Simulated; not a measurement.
# Timings for C10H15B: PBE, B3LYP and more

C10H15B has 26 atoms, and is taken here with a charge of +1 and with spin multiplicity 2. A run at the B3LYP-D4/def2-TZVP level (431 basis functions) took 2.5 min, on 4 threads of an Arm Neoverse V1, building on an earlier run.

Neighbour distances: C–C 1.40 to 1.53 Å, B–C 1.57 to 1.58 Å, C–H 1.10 to 1.12 Å. Single points, run with an electronic-structure code. Settings: def2-TZVP (431 functions); unrestricted; no search from other starts. Each run used 4 threads of an Arm Neoverse V1.

| Method | Energy (hartree) | Wall time | Notes |
| --- | --- | --- | --- |
| PBE-D4 | −414.23426 | 20 s | started from an earlier run |
| B3LYP-D4 | −414.83774 | 2.5 min | started from an earlier run |
| PBE0-D4 | −414.28419 | 3.0 min |  |

No ratio to PBE-D4 is drawn for B3LYP-D4 or PBE0-D4, because of different settings or a start from an earlier run.

The B3LYP-D4 run was launched with `dft run in.yaml --threads 4 --pin off --events-out ev --progress --plain --max-ram 6963MiB`.

Each time is the wall time of a single run on a host shared with other jobs, which makes it rough. The times of the program are those of a development build of December 2026. The results hold for the settings shown, and need not be converged.
